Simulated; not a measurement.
How long does r²SCAN take for KNi2In9?

The system is a crystal of composition KNi2In9. A run at the r²SCAN level (12 atoms, 5×5×8 k mesh) needed 36 s, on 4 threads of an Intel Xeon Platinum 8488C (Sapphire Rapids). Every run below took under a minute.

Cell: 12 atoms, space group P6/mmm, edges of 8.791, 8.791 and 4.238 Å, angles of 90°, 90° and 120°, 23.64 Å³ per atom. Single points with forces and stress, run with an electronic-structure code.

Method  Basis                         k mesh  Gap (eV)  Pressure (GPa)  Largest force (eV/Å)  Wall time  Hardware                                                Notes
PBE     PAW, 420 eV                   3×3×4   none      2.9             0.157                 45 s       1 thread, Intel Xeon Platinum 8488C (Sapphire Rapids)   spin-polarised; also populations
r²SCAN  PAW (an earlier set), 500 eV  5×5×8   none      0.6             0.007                 36 s       4 threads, Intel Xeon Platinum 8488C (Sapphire Rapids)  no spin polarisation; also fields on a grid

No cost ratio is given, since the runs differ in hardware and settings.

The r²SCAN run was launched with:
    dft run input.yaml --threads 4 --pin off --max-ram 10240MiB --backend cpu --events-out ev --progress --plain --runs-dir out

Times are wall-clock times, each measured once on a host shared with other jobs, which makes it rough. The times of the program are those of a development build of December 2026. Some runs may not have reached the lowest state. The results hold for the settings shown, and need not be converged.
